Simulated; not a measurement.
# How long does r²SCAN take for CH4BISi?

CH4BISi has 8 atoms, and is taken here as neutral and with spin multiplicity 1. A run at the r²SCAN-D4/def2-SVP level (92 basis functions) took 5.1 s, on 1 thread of an Intel Xeon at 2.5 GHz (Skylake/Cascade Lake).

Neighbour distances include: B–I 2.14 Å, Si–C 1.79 Å, B–C 1.49 Å, C–H 1.09 Å. No bond of normal length joins CH2BISi, H and H, which come within 0.78 Å. Single points, computed with an electronic-structure code. Each run used 1 thread of an Intel Xeon at 2.5 GHz (Skylake/Cascade Lake).
- r²SCAN-D4 (def2-SVP, 92 functions; no search from other starts; core potential): 5.1 s; energy −652.37531 hartree
- HF (STO-3G, 50 functions): 1.4 s; energy −7200.28834 hartree

No cost ratio is given, since the runs differ in settings.

The r²SCAN-D4/def2-SVP run was launched with `dft run input.yaml --threads 1 --pin off --max-ram 2610MiB --events-out events.jsonl --progress --plain --runs-dir runs`.

Times are wall-clock times, each measured once on a shared host, where other jobs can slow it. The times of the program are those of a development build of December 2026. Unless noted, its times include a search for a lower state from other starts. The results hold for the settings shown, and need not be converged.
